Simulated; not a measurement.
# Timings for Ti10C10: PBEsol and r²SCAN

The system is a slab of composition Ti10C10. A run at the r²SCAN level (20 atoms, 12×12×1 k mesh) took 4.0 min, on 4 threads of an Intel Xeon at 2.3 GHz.

Cell: 20 atoms, edges of 3.036, 5.258 and 29.648 Å, angles of 90°, 90° and 125.3°. Single points with forces, run with an electronic-structure code. Settings: no spin polarisation. Hardware for each run: 4 threads of an Intel Xeon at 2.3 GHz.
- PBEsol (plane waves to 420 eV with PAW (an earlier set); 6×6×1 mesh): 46 s; no gap, largest force 0.071 eV/Å
- r²SCAN (plane waves to 500 eV with PAW (an earlier set); 12×12×1 mesh): 4.0 min; no gap, largest force 0.229 eV/Å

No cost ratio is given, since the runs differ in settings.

The r²SCAN run was launched with `dft run input.yaml --threads 4 --pin off --max-ram 6144MiB --backend cpu --events-out ev --progress --plain --runs-dir out`.

Times are wall-clock times, each measured once on a shared host, where other jobs can slow it. The program was a development build of December 2026, and later builds may differ in speed. Results belong to these settings; their convergence is not shown here.
